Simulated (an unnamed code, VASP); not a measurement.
Timings for InP: RPBE and r²SCAN

The system is a crystal of composition InP. A run at the r²SCAN level (2 atoms, 9×6×16 k mesh) took 34 min in VASP, with 1 MPI rank on an Intel Xeon Platinum 8259CL (Cascade Lake).

Cell: 2 atoms, space group Imm2, edges of 4.013, 5.675 and 4.088 Å, angles of 46.1°, 60.6° and 90°, 24.52 Å³ per atom. Single points with forces and stress, run with VASP 6.6.1. Settings: a 9×6×16 k mesh; no spin polarisation; symmetry off. Hardware for each run: 1 MPI rank on an Intel Xeon Platinum 8259CL (Cascade Lake).

Method  Basis                  Gap (eV)  Pressure (GPa)  Largest force (eV/Å)  Wall time
RPBE    PAW (In_d, P), 500 eV  0.69      7.1             0.031                 13 min
r²SCAN  PAW (In_d, P), 550 eV  1.00      3.5             0.007                 34 min

No ratio is drawn from the two times, since the runs differ in settings. The time of r²SCAN includes a first step with PBE, which took 11 min.

Starting cell: 2 atoms, space group Imm2, edges of 4.013, 5.675 and 4.108 Å, angles of 46.3°, 60.8° and 90°, 24.95 Å³ per atom. Relaxation of the atoms and part of the cell, computed with the unnamed code. Further output: fields on a grid. Settings: plane waves to 500 eV with PAW; a 9×6×16 k mesh; no spin polarisation; r²SCAN. Result: relaxed volume 24.52 Å³/atom, gap 1.00 eV.

Each step of the r²SCAN (VASP) run was launched with:
    mpirun -np 1 vasp_std > vasp.out

Times are wall-clock times, each measured once on a shared host, where other jobs can slow it. The unnamed code was a development build of December 2026. Gaps are read on the k mesh, which can miss the band edges. The results hold for the settings shown, and need not be converged.
